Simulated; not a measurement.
# What HF and r²SCAN cost for C2H6OZn

C2H6OZn (SMILES CC=[O+][ZnH2-]) has 10 atoms, and is taken here as neutral and with spin multiplicity 1. A run at the r²SCAN-D4/def2-SVP level (103 basis functions) finished in 1.6 s, on 2 threads of an Arm Neoverse V2.

Neighbour distances include: Zn–O 2.11 Å, C–O 1.21 Å, C–C 1.49 Å, Zn–H 1.50 Å. Single points, computed with an electronic-structure code. Each one ran with 2 threads of an Arm Neoverse V2.

| Method | Basis | Energy (hartree) | Wall time | Notes |
| --- | --- | --- | --- | --- |
| r²SCAN-D4 | def2-SVP (103 functions) | −1933.91717 | 1.6 s | no search from other starts |
| HF | STO-3G (39 functions) | −1909.25989 | 1.7 s |  |

No cost ratio is given, since the runs differ in settings.

The r²SCAN-D4/def2-SVP run was launched with `dft run input.yaml --threads 2 --pin off --max-ram 4350MiB --events-out events.jsonl --progress --plain --runs-dir runs`.

Times are wall-clock times, each measured once on a host shared with other jobs, which makes it rough. The program was a development build of December 2026, and later builds may differ in speed. Unless noted, its times include a search for a lower state from other starts. Results belong to these settings; their convergence is not shown here.
